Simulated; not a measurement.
# What LDA and CCSD(T) cost for CHClFNO2Si

CHClFNO2Si has 8 atoms, and is taken here as neutral and with spin multiplicity 1. A run at the CCSD(T)/def2-TZVPP level (253 basis functions) took 3.8 min, on 4 threads of an Arm Neoverse V2. Every run below took under five minutes.

Neighbour distances include: Si–Cl 2.00 Å, Si–F 1.57 Å, Si–O 1.66 Å, Si–N 1.70 Å. Single points, run with an electronic-structure code. Hardware for each run: 4 threads of an Arm Neoverse V2.

| Method | Basis | Energy (hartree) | Correlation energy (hartree) | HOMO–LUMO gap (eV) | Dipole (D) | Wall time | Notes |
| --- | --- | --- | --- | --- | --- | --- | --- |
| LDA | def2-TZVPP (253 functions) | −1088.72448 | – | 6.07 | – | 1.2 s |  |
| revPBE-D4 | def2-TZVPP (253 functions) | −1093.58426 | – | 6.16 | – | 2.1 s |  |
| B97M-V | def2-TZVPP (253 functions) | −1093.54073 | – | 6.95 | – | 7.5 s |  |
| r²SCAN-D4 | def2-TZVPP (253 functions) | −1093.60995 | – | 6.96 | 3.56 | 4.6 s | also forces |
| HSE06-D4 | def2-TZVPP (253 functions) | −1093.16795 | – | 7.99 | – | 3.3 s |  |
| PBE0-D4 | def2-TZVPP (253 functions) | −1093.19695 | – | 8.78 | – | 3.3 s |  |
| ωB97X-V | def2-TZVPP (253 functions) | −1093.59225 | – | 13.37 | – | 7.0 s |  |
| B2PLYP | def2-TZVPP (253 functions) | −1093.35703 | – | – | – | 5.5 s | 15 frozen orbitals |
| MP2 | def2-QZVPP (455 functions) | −1092.37925 | −1.46176 | – | – | 18 s | 15 frozen orbitals |
| RPA@PBE | def2-TZVPP (253 functions) | −1092.83914 | −2.05095 | – | – | 5.0 s | 15 frozen orbitals |
| CCSD(T) | def2-TZVPP (253 functions) | −1092.29826 | −1.41865 | – | – | 3.8 min | 15 frozen orbitals |

With matching settings and hardware, B2PLYP/def2-TZVPP took about 4.4 times as long as LDA/def2-TZVPP, RPA@PBE/def2-TZVPP about 4.0 times and CCSD(T)/def2-TZVPP about 180 times. No ratio to LDA/def2-TZVPP is drawn for r²SCAN-D4/def2-TZVPP or MP2/def2-QZVPP, since the runs differ in settings.

The CCSD(T)/def2-TZVPP run was launched with `dft run in.yaml --threads 4 --pin off --events-out ev --progress --plain --max-ram 10444MiB`.

Times are wall-clock times, each measured once on a host shared with other jobs, which makes it rough. The program was a development build of December 2026, and later builds may differ in speed. Unless noted, its times include a search for a lower state from other starts. The results hold for the settings shown, and need not be converged.
